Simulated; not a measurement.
# How long does CCSD(T) take for C7H4?

C7H4 has 11 atoms, and is taken here as neutral and with spin multiplicity 1. A run at the CCSD(T)/def2-TZVP level (241 basis functions) took 4.6 min, on 4 threads of an Intel Xeon Platinum 8259CL (Cascade Lake), building on an earlier run. Every run below took under five minutes.

Neighbour distances: C–C 1.22 to 1.45 Å, C–H 1.07 to 1.10 Å. Single points, computed with an electronic-structure code. Settings: def2-TZVP (241 functions); no search from other starts; started from an earlier run. Each one ran with 4 threads of an Intel Xeon Platinum 8259CL (Cascade Lake).

| Method | Energy (hartree) | Correlation energy (hartree) | HOMO–LUMO gap (eV) | Dipole (D) | Wall time | Notes |
| --- | --- | --- | --- | --- | --- | --- |
| PBE-D4 | −268.67413 | – | 1.35 | 1.32 | 2.7 s | also forces |
| r²SCAN-D4 | −268.84767 | – | 1.65 | – | 3.1 s |  |
| CAM-B3LYP-D4 | −268.84985 | – | 5.59 | – | 3.3 s |  |
| PBE0-D4 | −268.68084 | – | 3.27 | – | 3.6 s |  |
| ωB97M-V | −268.89952 | – | 7.42 | – | 7.0 s |  |
| RPA@PBE | −268.85591 | −1.67738 | – | – | 4.7 s | 7 frozen orbitals |
| CCSD(T) | −268.39533 | −1.14671 | – | – | 4.6 min | 7 frozen orbitals |

No ratio to PBE-D4 is drawn for the higher levels, since the runs differ in settings.

The CCSD(T) run was launched with `dft run in.yaml --threads 4 --pin off --events-out ev --progress --plain --max-ram 4787MiB`.

Each time is the wall time of a single run on a shared host, where other jobs can slow it. The times of the program are those of a development build of December 2026. The results hold for the settings shown, and need not be converged.
